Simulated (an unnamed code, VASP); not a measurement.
# SrAsBr5: PBEsol and r²SCAN

The system is a crystal of composition SrAsBr5. A relaxation of cell and atoms at the r²SCAN+rVV10 level (7 atoms, 6×6×4 k mesh) needed 1.7 min in the unnamed code, on 4 threads of an Intel Xeon at 2.5 GHz (Skylake/Cascade Lake).

Starting cell: 7 atoms, space group P4/mmm, edges of 4.747, 4.747 and 8.152 Å, angles of 90°, 26.25 Å³ per atom. Relaxation of cell and atoms, computed with the unnamed code. Further output: fields on a grid. Settings: plane waves to 500 eV with PAW; a 6×6×4 k mesh; no spin polarisation. r²SCAN+rVV10 took 1.7 min on 4 threads of an Intel Xeon at 2.5 GHz (Skylake/Cascade Lake). Result: relaxed volume 26.87 Å³/atom, gap 0.29 eV.

The cell is the same as at the start above. Single point with forces and stress, run with VASP 6.6.1. Settings: plane waves to 500 eV with PAW (As, Br, Sr_sv); a 4×4×2 k mesh; no spin polarisation; PBEsol. Result: gap 0.02 eV, pressure 0.1 GPa.

The r²SCAN+rVV10 run was launched with `dft run input.yaml --threads 4 --pin off --max-ram 4608MiB --backend cpu --events-out ev --progress --plain --runs-dir out`.

Each time is the wall time of a single run on a host shared with other jobs, which makes it rough. The unnamed code was a development build of December 2026, and later builds may differ in speed. Gaps are read on the k mesh, which can miss the band edges. Results belong to these settings; their convergence is not shown here.
